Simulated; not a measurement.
# The cost of calculations on ZnH3O2F

ZnH3O2F has 7 atoms, and is taken here as neutral and with spin multiplicity 1. A geometry optimisation at the PBE0/def2-SVP level (88 basis functions) finished in 25 s, on 2 threads of an Arm Neoverse V2.

Neighbour distances at the start: Zn–O 1.77 to 1.79 Å, F–H 0.93 Å, O–H 0.96 Å. No bond of normal length joins ZnH2O2 and HF, which come within 2.20 Å. Geometry optimisation, computed with an electronic-structure code. Settings: def2-SVP (88 functions). PBE0 took 25 s on 2 threads of an Arm Neoverse V2. Result: energy −2030.57345 hartree, dipole 1.66 D.

Neighbour distances at the start: Zn–O 1.78 to 1.79 Å, F–H 0.91 Å, O–H 0.94 Å. No bond of normal length joins ZnH2O2 and HF, which come within 2.20 Å. Geometry optimisation, run with an electronic-structure code. Settings: def2-SVP (88 functions). HF took 15 s on 1 thread of an Arm Neoverse V2. Result: energy −2028.30514 hartree, dipole 1.55 D.

The PBE0 run was launched with `dft run input.yaml --threads 2 --pin off --max-ram 3072MiB --backend cpu --events-out ev --progress --plain --runs-dir out`.

Each time is the wall time of a single run on a shared host, where other jobs can slow it. The times of the program are those of a development build of December 2026. Unless noted, its times include a search for a lower state from other starts. Results belong to these settings; their convergence is not shown here.
